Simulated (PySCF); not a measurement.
# Timings for C5H8F3N: OPBE and PBE0

C5H8F3N (SMILES [H]N=C(C)CCC(F)(F)F) has 17 atoms, and is taken here as neutral and with spin multiplicity 1. A TDDFT calculation at the PBE0/def2-SVPD level (253 basis functions) finished in 1.7 min in PySCF, on 1 thread of an Arm Neoverse N1. Every run below took under five minutes.

Neighbour distances include: C–F 1.34 to 1.35 Å, C–N 1.26 Å, C–C 1.50 to 1.53 Å, N–H 1.02 Å. TDDFT calculations with polarisability, run with PySCF 2.14.0 (with in-house routines). Settings: density fitting. Each one ran with 1 thread of an Arm Neoverse N1.

| Method | Basis | Lowest singlet excitation (eV) | HOMO–LUMO gap (eV) | Wall time | Notes |
| --- | --- | --- | --- | --- | --- |
| OPBE | pcSseg-1 (193 functions) | 5.40 | 4.96 | 73 s | 6 singlets and 2 triplets; Tamm–Dancoff |
| PBE0 | def2-SVPD (253 functions) | 5.43 | 7.42 | 1.7 min | 6 singlets and 2 triplets |

No cost ratio is given, since the runs differ in settings.

Times are wall-clock times, each measured once on a shared host, where other jobs can slow it. Results belong to these settings; their convergence is not shown here.
